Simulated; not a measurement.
# C2H6FNSi at 3 levels of theory: results, times and hardware

C2H6FNSi has 11 atoms, and is taken here with a charge of +1 and with spin multiplicity 2. A run at the B3LYP-D3(BJ)-ATM/6-31G level (61 basis functions) needed 3.0 s, on 4 threads of an Intel Xeon Platinum 8488C (Sapphire Rapids). Every run below took under a minute.

Neighbour distances include: Si–N 1.74 Å, Si–C 1.86 Å, C–F 1.34 Å, C–N 1.23 Å. Single points, computed with an electronic-structure code. Each one ran with 4 threads of an Intel Xeon Platinum 8488C (Sapphire Rapids).

| Method | Basis | Energy (hartree) | Wall time | Notes |
| --- | --- | --- | --- | --- |
| B3LYP-D3(BJ)-ATM | 6-31G (61 functions) | −523.45590 | 3.0 s | restricted open-shell; also forces |
| B97 | 6-31G (61 functions) | −523.30762 | 3.4 s | unrestricted |
| ωB97X | def2-SVP (104 functions) | −523.88905 | 26 s | unrestricted; scalar-relativistic; also forces |

No ratio to B3LYP-D3(BJ)-ATM/6-31G is drawn for B97/6-31G or ωB97X/def2-SVP, since the runs differ in settings.

The B3LYP-D3(BJ)-ATM/6-31G run was launched with `dft run in.yaml --threads 4 --pin off --events-out ev --progress --plain --max-ram 10444MiB`.

Each time is the wall time of a single run on a shared host, where other jobs can slow it. The times of the program are those of a development build of December 2026. Unless noted, its times include a search for a lower state from other starts. Results belong to these settings; their convergence is not shown here.
